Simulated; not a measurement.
The cost of calculations on C2Ca

C2Ca has 3 atoms, and is taken here as neutral and with spin multiplicity 1. A geometry optimisation at the B2PLYP/def2-TZVPP level (98 basis functions) finished in 13 s, on 2 threads of an Intel Xeon 6975P-C (Granite Rapids). Every run below took under a minute.

Neighbour distances at the start: Ca–C 2.19 Å, C–C 1.26 Å. Geometry optimisations, computed with an electronic-structure code. Settings: def2-TZVPP (98 functions). Each one ran with 2 threads of an Intel Xeon 6975P-C (Granite Rapids).

Method     Energy (hartree)  Dipole (D)  Wall time  Notes
PBE-D4     −753.37572        10.02       3.6 s
r²SCAN-D4  −753.60744        10.91       5.7 s
B3LYP-D4   −753.71053        10.77       4.0 s
B2PLYP     −753.47507        –           13 s       7 frozen orbitals

No ratio to PBE-D4 is drawn for r²SCAN-D4, B3LYP-D4 or B2PLYP, because of possibly different numbers of steps.

The B2PLYP run was launched with:
    dft run input.yaml --threads 2 --pin off --max-ram 5120MiB --backend cpu --events-out ev --progress --plain --runs-dir out

Each time is the wall time of a single run on a shared host, where other jobs can slow it. The program was a development build of December 2026, and later builds may differ in speed. Unless noted, its times include a search for a lower state from other starts. Results belong to these settings; their convergence is not shown here.
